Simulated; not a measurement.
# C4H6ClFGe: results and run times by method

C4H6ClFGe (SMILES [F][GeH]1[CH]=CC(Cl)[CH2]1) has 13 atoms, and is taken here as neutral and with spin multiplicity 1. A run at the CCSD(T)/def2-SVP level (150 basis functions) needed 40 s, on 4 threads of an Arm Neoverse V1. Every run below took under a minute.

Neighbour distances include: Ge–F 1.75 Å, Ge–C 1.93 to 1.96 Å, C–Cl 1.83 Å, C–C 1.35 to 1.54 Å. Single points, run with an electronic-structure code. Each run used 4 threads of an Arm Neoverse V1.
- MP2 (def2-TZVPP, 329 functions; 19 frozen orbitals): 11 s; energy −2790.75011 hartree, correlation energy −1.34344 hartree
- CCSD(T) (def2-SVP, 150 functions; 19 frozen orbitals): 40 s; energy −2789.84684 hartree, correlation energy −1.16368 hartree

No ratio is drawn from the two times, since the runs differ in settings.

Another geometry was used too. Neighbour distances include: Ge–F 1.77 Å, Ge–C 1.95 to 1.99 Å, C–Cl 1.80 Å, C–C 1.33 to 1.53 Å. Single point, computed with an electronic-structure code. Settings: def2-SVP (150 functions); no search from other starts. r²SCAN-D4 took 2.3 s on 4 threads of an Arm Neoverse V1. Result: energy −2792.33421 hartree.

The CCSD(T)/def2-SVP run was launched with `dft run input.yaml --threads 4 --pin off --max-ram 7830MiB --events-out events.jsonl --progress --plain --runs-dir runs`.

Times are wall-clock times, each measured once on a shared host, where other jobs can slow it. The times of the program are those of a development build of December 2026. Unless noted, its times include a search for a lower state from other starts. Results belong to these settings; their convergence is not shown here.
